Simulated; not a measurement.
# PbTe: results and run times by method

The system is a crystal of composition PbTe. A run at the HSE06 level (8 atoms, 2×4×2 k mesh) took 3.1 min, on 4 threads of an Arm Neoverse V1. Every run below took under five minutes.

Cell: 8 atoms, space group Fm-3m, edges of 9.172, 4.586 and 6.499 Å, angles of 90°, 34.17 Å³ per atom. Single points with forces, stress and bands on a path, computed with an electronic-structure code. Settings: no spin polarisation. Hardware for each run: 4 threads of an Arm Neoverse V1.

| Method | Basis | k mesh | Gap (eV) | Pressure (GPa) | Wall time | Notes |
| --- | --- | --- | --- | --- | --- | --- |
| PBE | PAW, 420 eV | 4×6×4 | 0.76 | 1.5 | 27 s |  |
| r²SCAN | PAW, 500 eV | 4×6×4 | 1.05 | 0.9 | 33 s | also fields on a grid |
| HSE06 | PAW, 420 eV | 2×4×2 | 1.17 | 1.2 | 3.1 min | also fields on a grid |
| PBE0 | PAW, 420 eV | 2×4×2 | 1.76 | 1.2 | 3.2 min | also fields on a grid |

No ratio to PBE is drawn for r²SCAN, HSE06 or PBE0, since the runs differ in settings.

Starting cell: 8 atoms, space group Pnma, edges of 8.500, 4.649 and 7.068 Å, angles of 90°, 34.91 Å³ per atom. Relaxations of cell and atoms, run with an electronic-structure code. Settings: a 4×6×4 k mesh; no spin polarisation.

| Method | Basis | Relaxed volume (Å³/atom) | Gap (eV) | Wall time | Hardware |
| --- | --- | --- | --- | --- | --- |
| PBEsol | PAW, 420 eV | 33.42 | 0.64 | 3.9 min | 4 threads, Intel Xeon Platinum 8259CL (Cascade Lake) |
| r²SCAN | PAW, 500 eV | 34.98 | 1.11 | 3.2 min | 2 threads, Arm Neoverse V1 |

No ratio is drawn from the two times, since the runs differ in hardware and settings.

The HSE06 run was launched with `dft run input.yaml --threads 4 --pin off --max-ram 5529MiB --backend cpu --events-out ev --progress --plain --runs-dir out`.

Times are wall-clock times, each measured once on a shared host, where other jobs can slow it. The times of the program are those of a development build of December 2026. Gaps are read on the k mesh, which can miss the band edges. The results hold for the settings shown, and need not be converged.
